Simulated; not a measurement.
# The cost of calculations on Zr2CrN3

The system is a crystal of composition Zr2CrN3. A run at the r²SCAN level (6 atoms, 12×12×12 k mesh) needed 4.7 min, on 1 thread of an AMD EPYC 7R43 (Zen 3).

Starting cell: 6 atoms, space group Immm, edges of 6.469 Å, angles of 152.3°, 147.8° and 43°, 11.15 Å³ per atom. Relaxation of cell and atoms, run with an electronic-structure code. Further output: populations. Settings: plane waves to 420 eV with PAW; a 14×14×14 k mesh; spin-polarised. PBE took 15 min on 1 thread of an AMD EPYC 7R43 (Zen 3). Result: relaxed volume 11.12 Å³/atom, no gap.

Another cell: 6 atoms, space group Immm, edges of 5.453 Å, angles of 146.3°, 130.9° and 60.9°, 11.22 Å³ per atom. Single point with forces, stress and populations, run with an electronic-structure code. Settings: plane waves to 500 eV with PAW; a 12×12×12 k mesh; spin-polarised. r²SCAN took 4.7 min on 1 thread of an AMD EPYC 7R43 (Zen 3). Result: no gap, pressure 0.0 GPa, largest force 0.142 eV/Å, net moment 2.59 μB.

The r²SCAN run was launched with `dft run input.yaml --threads 1 --pin off --max-ram 2560MiB --backend cpu --events-out ev --progress --plain --runs-dir out`.

Times are wall-clock times, each measured once on a shared host, where other jobs can slow it. The program was a development build of December 2026, and later builds may differ in speed. With spin, its times can include a search for a lower state. Some runs may not have reached the lowest state. Results belong to these settings; their convergence is not shown here.
